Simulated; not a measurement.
# How long does CCSD(T) take for CH10GeSi2?

CH10GeSi2 (SMILES C[SiH]([SiH3])[GeH3]) has 14 atoms, and is taken here as neutral and with spin multiplicity 1. A run at the CCSD(T)/def2-SVP level (132 basis functions) finished in 23 s, on 2 threads of an Arm Neoverse V2.

Neighbour distances include: Ge–Si 2.39 Å, Si–Si 2.35 Å, Si–C 1.89 Å, Ge–H 1.54 Å. Single points, computed with an electronic-structure code. Each run used 2 threads of an Arm Neoverse V2.

| Method | Basis | Energy (hartree) | Correlation energy (hartree) | Wall time | Notes |
| --- | --- | --- | --- | --- | --- |
| MP2 | def2-TZVPP (303 functions) | −2697.66269 | −0.70271 | 12 s | 20 frozen orbitals |
| CCSD(T) | def2-SVP (132 functions) | −2697.12265 | −0.67592 | 23 s | 20 frozen orbitals |

No ratio is drawn from the two times, since the runs differ in settings.

Another geometry was used too. Neighbour distances include: Ge–Si 2.36 Å, Si–Si 2.32 Å, Si–C 1.91 Å, Ge–H 1.50 Å. Single point, run with an electronic-structure code. Settings: def2-SVP (132 functions); no search from other starts. r²SCAN-D4 took 3.6 s on 2 threads of an Arm Neoverse V2. Result: energy −2699.54422 hartree, HOMO–LUMO gap 6.47 eV.

The CCSD(T)/def2-SVP run was launched with `dft run input.yaml --threads 2 --pin off --max-ram 5220MiB --events-out events.jsonl --progress --plain --runs-dir runs`.

Each time is the wall time of a single run on a shared host, where other jobs can slow it. The program was a development build of December 2026, and later builds may differ in speed. Unless noted, its times include a search for a lower state from other starts. The results hold for the settings shown, and need not be converged.
